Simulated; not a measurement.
The cost of calculations on BGeO

BGeO has 3 atoms, and is taken here as neutral and with spin multiplicity 4, which need not be its ground state. A run at the CCSDT(Q)/cc-pVDZ level (55 basis functions) needed 42 s, on 1 thread of an Arm Neoverse V1.

Neighbour distances: B–Ge 1.97 Å, B–O 1.21 Å. Single points, computed with an electronic-structure code.

Method          Basis                    Energy (hartree)  Correlation energy (hartree)  Wall time  Hardware                                            Notes
PBE             cc-pVDZ (55 functions)   −2176.55131       –                             3.0 s      1 thread, Arm Neoverse V1                           unrestricted
B97M-V          cc-pVDZ (55 functions)   −2176.56775       –                             14 s       1 thread, Arm Neoverse V1                           unrestricted
r²SCAN          cc-pVDZ (55 functions)   −2176.92064       –                             4.2 s      1 thread, Arm Neoverse V1                           unrestricted
HF              cc-pVDZ (55 functions)   −2174.86091       –                             1.3 s      1 thread, Arm Neoverse V1                           unrestricted
B3LYP           cc-pVDZ (55 functions)   −2177.02275       –                             2.1 s      1 thread, Arm Neoverse V1                           unrestricted
PBE0            cc-pVDZ (55 functions)   −2176.60392       –                             2.4 s      1 thread, Arm Neoverse V1                           unrestricted
ωB97M-V         cc-pVDZ (55 functions)   −2176.84017       –                             10 s       1 thread, Arm Neoverse V1                           unrestricted
B2PLYP          cc-pVDZ (55 functions)   −2176.47844       –                             5.5 s      1 thread, Arm Neoverse V1                           16 frozen orbitals; unrestricted
RPA@PBE         cc-pVDZ (55 functions)   −2175.30052       −0.48363                      4.6 s      1 thread, Arm Neoverse V1                           16 frozen orbitals; unrestricted
SC-NEVPT2(5,6)  cc-pVDZ (55 functions)   −2175.15847       –                             2.3 s      1 thread, Arm Neoverse V1                           frozen core; restricted open-shell; no search from other starts
CCSD(T)         cc-pVDZ (55 functions)   −2175.18547       −0.32456                      7.5 s      1 thread, Arm Neoverse V1                           16 frozen orbitals; unrestricted
CCSD(T)         cc-pVTZ (103 functions)  −2175.35755       −0.39816                      13 s       1 × NVIDIA H100 + 2 threads, AMD EPYC 7R13 (Zen 3)  16 frozen orbitals; unrestricted; also forces
CCSDT(Q)        cc-pVDZ (55 functions)   −2175.18787       −0.32696                      42 s       1 thread, Arm Neoverse V1                           16 frozen orbitals; unrestricted

No ratio to PBE/cc-pVDZ is drawn for the higher levels, because of different hardware or settings or searches for a lower state. CCSDT(Q)/cc-pVDZ lies 2.40 millihartree below CCSD(T)/cc-pVDZ.

Another geometry was used too. Neighbour distances: B–Ge 2.09 Å, B–O 1.21 Å. Single points, run with an electronic-structure code. Settings: cc-pVDZ (55 functions). Each one ran with 1 thread of an Intel Xeon at 2.8 GHz.

Method  Energy (hartree)  Correlation energy (hartree)  Wall time  Notes
PBE     −2176.54924       –                             3.5 s      unrestricted
MP2     −2175.15707       −0.30015                      11 s       16 frozen orbitals; restricted open-shell; also forces

No cost ratio is given, since the runs differ in settings.

The CCSDT(Q)/cc-pVDZ run was launched with:
    dft run in.yaml --threads 1 --pin off --events-out ev --progress --plain --max-ram 2393MiB

Times are wall-clock times, each measured once on a shared host, where other jobs can slow it. Other jobs may have used the GPU too. The times of the program are those of a development build of December 2026. Unless noted, its times include a search for a lower state from other starts. Results belong to these settings; their convergence is not shown here.
